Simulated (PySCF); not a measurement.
# C4H7NSSi: results and run times by method

C4H7NSSi (SMILES [SiH3]Cc1cnsc1) has 14 atoms, and is taken here as neutral and with spin multiplicity 1. An NMR calculation at the PBE0/pcSseg-1 level (168 basis functions) took 30 s in PySCF, on 1 thread of an Intel Xeon Platinum 8488C (Sapphire Rapids).

Neighbour distances include: N–S 1.63 Å, C–S 1.72 Å, Si–C 1.91 Å, C–N 1.30 Å. NMR calculations with field gradients, run with PySCF 2.14.0 (with in-house routines). Settings: pcSseg-1 (168 functions); density fitting. Each run used 1 thread of an Intel Xeon Platinum 8488C (Sapphire Rapids).

| Method | Mean C shielding (ppm) | Mean H shielding (ppm) | HOMO–LUMO gap (eV) | Wall time | Notes |
| --- | --- | --- | --- | --- | --- |
| PBE0 | 71.0 | 26.98 | 6.28 | 30 s | also fields on a grid |
| X3LYP | 65.1 | 27.15 | 6.01 | 24 s |  |

No ratio is drawn from the two times, since the runs differ in settings.

Times are wall-clock times, each measured once on a host shared with other jobs, which makes it rough. Results belong to these settings; their convergence is not shown here.
